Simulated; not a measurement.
# What HF and r²SCAN cost for AlGeSiH6F

AlGeSiH6F has 10 atoms, and is taken here as neutral and with spin multiplicity 1. A run at the r²SCAN-D4/def2-SVP level (112 basis functions) took 1.1 s, on 2 threads of an Intel Xeon 6975P-C (Granite Rapids). Every run below took under ten seconds.

Neighbour distances include: Al–Ge 2.72 Å, Al–Si 2.40 Å, Al–F 1.72 Å, Ge–H 1.63 to 1.87 Å. Single points, computed with an electronic-structure code. Each one ran with 2 threads of an Intel Xeon 6975P-C (Granite Rapids).

| Method | Basis | Energy (hartree) | HOMO–LUMO gap (eV) | Wall time | Notes |
| --- | --- | --- | --- | --- | --- |
| r²SCAN-D4 | def2-SVP (112 functions) | −2711.77352 | 3.23 | 1.1 s | no search from other starts |
| HF | STO-3G (47 functions) | −2677.84465 | – | 0.18 s |  |

No cost ratio is given, since the runs differ in settings.

The r²SCAN-D4/def2-SVP run was launched with `dft run input.yaml --threads 2 --pin off --max-ram 4350MiB --events-out events.jsonl --progress --plain --runs-dir runs`.

Each time is the wall time of a single run on a shared host, where other jobs can slow it. The program was a development build of December 2026, and later builds may differ in speed. Unless noted, its times include a search for a lower state from other starts. Results belong to these settings; their convergence is not shown here.
